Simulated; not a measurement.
# CH6HfO3 at 3 levels of theory: results, times and hardware

CH6HfO3 has 11 atoms, and is taken here with a charge of +1 and with spin multiplicity 2. A run at the B2PLYP/def2-SVPD level (172 basis functions) took 18 s, on 4 threads of an Intel Xeon Platinum 8488C (Sapphire Rapids). Every run below took under a minute.

Neighbour distances: Hf–O 1.93 Å, Hf–C 2.23 Å, O–H 0.95 Å, C–H 1.10 Å. Single points, computed with an electronic-structure code. Settings: def2-SVPD (172 functions); core potential. Each run used 4 threads of an Intel Xeon Platinum 8488C (Sapphire Rapids).

| Method | Energy (hartree) | Wall time | Notes |
| --- | --- | --- | --- |
| LDA | −312.96410 | 8.5 s | restricted open-shell |
| B2PLYP | −314.72829 | 18 s | 4 frozen orbitals; unrestricted; also forces |

No ratio is drawn from the two times, since the runs differ in settings.

Neighbour distances: Hf–O 1.93 Å, Hf–C 2.23 Å, O–H 0.95 Å, C–H 1.10 Å. Single point, computed with an electronic-structure code. Settings: def2-TZVPD (254 functions); unrestricted; core potential. PBE0 took 14 s on 2 threads of an Arm Neoverse V2. Result: energy −315.08513 hartree.

The B2PLYP/def2-SVPD run was launched with `dft run in.yaml --threads 4 --pin off --events-out ev --progress --plain --max-ram 10444MiB`.

Each time is the wall time of a single run on a host shared with other jobs, which makes it rough. The times of the program are those of a development build of December 2026. Unless noted, its times include a search for a lower state from other starts. Results belong to these settings; their convergence is not shown here.
